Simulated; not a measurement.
# How long does r²SCAN take for C3H2AlO?

C3H2AlO has 7 atoms, and is taken here with a charge of −1 and with spin multiplicity 1. A run at the r²SCAN-D4/def2-SVPD level (123 basis functions) finished in 1.8 s, on 2 threads of an Arm Neoverse V2. Every run below took under ten seconds.

Neighbour distances include: Al–O 1.78 Å, Al–C 1.93 Å, C–O 1.38 Å, C–C 1.26 to 1.35 Å. Single points, computed with an electronic-structure code. Each run used 2 threads of an Arm Neoverse V2.

| Method | Basis | Energy (hartree) | Wall time | Notes |
| --- | --- | --- | --- | --- |
| r²SCAN-D4 | def2-SVPD (123 functions) | −432.75981 | 1.8 s | no search from other starts |
| HF | STO-3G (31 functions) | −425.95425 | 0.10 s |  |

No ratio is drawn from the two times, since the runs differ in settings.

The r²SCAN-D4/def2-SVPD run was launched with `dft run input.yaml --threads 2 --pin off --max-ram 4350MiB --events-out events.jsonl --progress --plain --runs-dir runs`.

Times are wall-clock times, each measured once on a shared host, where other jobs can slow it. The program was a development build of December 2026, and later builds may differ in speed. Unless noted, its times include a search for a lower state from other starts. Results belong to these settings; their convergence is not shown here.
